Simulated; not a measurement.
# AlBNH3Cl at 2 levels of theory: results, times and hardware

AlBNH3Cl has 7 atoms, and is taken here as neutral and with spin multiplicity 2. A run at the r²SCAN-D4/def2-SVP level (79 basis functions) needed 4.8 s, on 1 thread of an Arm Neoverse V1. Every run below took under ten seconds.

Neighbour distances include: Al–Cl 2.03 Å, Al–N 1.89 Å, Al–B 2.15 Å, B–N 1.36 Å. Single points, computed with an electronic-structure code. Settings: unrestricted. Hardware for each run: 1 thread of an Arm Neoverse V1.

| Method | Basis | Energy (hartree) | Wall time | Notes |
| --- | --- | --- | --- | --- |
| r²SCAN-D4 | def2-SVP (79 functions) | −783.70917 | 4.8 s | no search from other starts |
| HF | STO-3G (31 functions) | −773.51954 | 0.22 s |  |

No ratio is drawn from the two times, since the runs differ in settings.

The r²SCAN-D4/def2-SVP run was launched with `dft run input.yaml --threads 1 --pin off --max-ram 2610MiB --events-out events.jsonl --progress --plain --runs-dir runs`.

Each time is the wall time of a single run on a shared host, where other jobs can slow it. The times of the program are those of a development build of December 2026. Unless noted, its times include a search for a lower state from other starts. The results hold for the settings shown, and need not be converged.
